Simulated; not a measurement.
# What PBE and CCSD(T) cost for C5H8O2

C5H8O2 has 15 atoms, and is taken here with a charge of −1 and with spin multiplicity 2. A run at the CCSD(T)/def2-SVP level (138 basis functions) finished in 61 s, on 8 threads of an Arm Neoverse V2.

Neighbour distances: C–O 1.24 to 1.43 Å, C–C 1.41 to 1.52 Å, C–H 1.09 to 1.11 Å. Single points, computed with an electronic-structure code. Settings: def2-SVP (138 functions); unrestricted. Each one ran with 8 threads of an Arm Neoverse V2.

| Method | Energy (hartree) | Correlation energy (hartree) | Wall time | Notes |
| --- | --- | --- | --- | --- |
| PBE | −345.09353 | – | 1.2 s |  |
| SVWN5 | −342.63419 | – | 0.66 s |  |
| r²SCAN | −345.31689 | – | 2.8 s |  |
| HF | −343.40844 | – | 0.80 s |  |
| B3LYP | −345.51186 | – | 1.6 s |  |
| PBE0-D4 | −345.12675 | – | 1.6 s |  |
| ωB97M-V | −345.35806 | – | 5.7 s |  |
| B2PLYP | −345.14421 | – | 2.1 s | 7 frozen orbitals |
| MP2 | −344.45126 | −1.04283 | 0.98 s | 7 frozen orbitals |
| RPA@PBE | −345.00897 | −1.66736 | 2.5 s | 7 frozen orbitals |
| CCSD(T) | −344.54756 | −1.13912 | 61 s | 7 frozen orbitals |

No ratio to PBE is drawn for the higher levels, because of different settings or searches for a lower state. MP2 gives 92 % of the correlation energy of CCSD(T).

The CCSD(T) run was launched with `dft run run.yaml --threads 8 --pin off --max-ram 17400MiB --events-out events.jsonl --progress --plain --runs-dir runs`.

Times are wall-clock times, each measured once on a shared host, where other jobs can slow it. The program was a development build of December 2026, and later builds may differ in speed. Unless noted, its times include a search for a lower state from other starts. Results belong to these settings; their convergence is not shown here.
